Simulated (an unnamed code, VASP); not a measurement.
# Si8NO14 at 2 levels of theory: results, times and hardware

The system is a supercell of composition Si8NO14. A relaxation of the atoms at the r²SCAN level (23 atoms, 2×2×2 k mesh) finished in 2.5 min in the unnamed code, on 4 threads of an Arm Neoverse V1.

Starting cell: 23 atoms, edges of 5.867, 5.867 and 5.315 Å, angles of 90°, 7.95 Å³ per atom. Relaxation of the atoms, computed with the unnamed code. Further output: fields on a grid. Settings: plane waves to 500 eV with PAW (an earlier set); a 2×2×2 k mesh; spin-polarised. r²SCAN took 2.5 min on 4 threads of an Arm Neoverse V1. Result: gap 0.27 eV.

Another structure of this composition: 23 atoms, edges of 5.896, 5.896 and 5.330 Å, angles of 90°, 8.06 Å³ per atom. Single point with forces, stress, populations and fields on a grid, run with VASP 6.6.1. Settings: plane waves to 520 eV with PAW (N, O, Si); a 2×2×2 k mesh; spin-polarised; LDA, with 1 MPI rank on an Intel Xeon Platinum 8559C (Emerald Rapids). Result: no gap, pressure 2.2 GPa, largest force 0.052 eV/Å.

The r²SCAN run was launched with `dft run input.yaml --threads 4 --pin off --max-ram 10240MiB --backend cpu --events-out ev --progress --plain --runs-dir out`.

Each time is the wall time of a single run on a host shared with other jobs, which makes it rough. The unnamed code was a development build of December 2026, and later builds may differ in speed. Gaps lie between the cell's highest filled and lowest empty level on the k mesh. The 2×2×2 mesh is coarse, and a denser one would cost more. Some runs may not have reached the lowest state. The results hold for the settings shown, and need not be converged.
